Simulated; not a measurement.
# C5H5NOS2 at 3 levels of theory: results, times and hardware

C5H5NOS2 (SMILES O=C(CS)c1cscn1) has 14 atoms, and is taken here as neutral and with spin multiplicity 1. A run at the CCSD(T)/def2-SVP level (159 basis functions) needed 59 s, on 4 threads of an Arm Neoverse V1. Every run below took under a minute.

Neighbour distances include: C–S 1.72 to 1.83 Å, C–O 1.21 Å, C–N 1.30 to 1.38 Å, C–C 1.38 to 1.52 Å. Single points, computed with an electronic-structure code. Each one ran with 4 threads of an Arm Neoverse V1.
- MP2 (def2-TZVPP, 371 functions; 17 frozen orbitals): 16 s; energy −1118.31822 hartree, correlation energy −1.56940 hartree
- CCSD(T) (def2-SVP, 159 functions; 17 frozen orbitals): 59 s; energy −1117.46681 hartree, correlation energy −1.36536 hartree

No cost ratio is given, since the runs differ in settings.

Another geometry was used too. Neighbour distances include: C–S 1.71 to 1.83 Å, C–O 1.21 Å, C–N 1.28 to 1.36 Å, C–C 1.37 to 1.51 Å. Single point, run with an electronic-structure code. Settings: def2-SVP (159 functions); no search from other starts. r²SCAN-D4 took 3.3 s on 4 threads of an Arm Neoverse V1. Result: energy −1119.17538 hartree.

The CCSD(T)/def2-SVP run was launched with `dft run input.yaml --threads 4 --pin off --max-ram 7830MiB --events-out events.jsonl --progress --plain --runs-dir runs`.

Times are wall-clock times, each measured once on a shared host, where other jobs can slow it. The program was a development build of December 2026, and later builds may differ in speed. Unless noted, its times include a search for a lower state from other starts. Results belong to these settings; their convergence is not shown here.
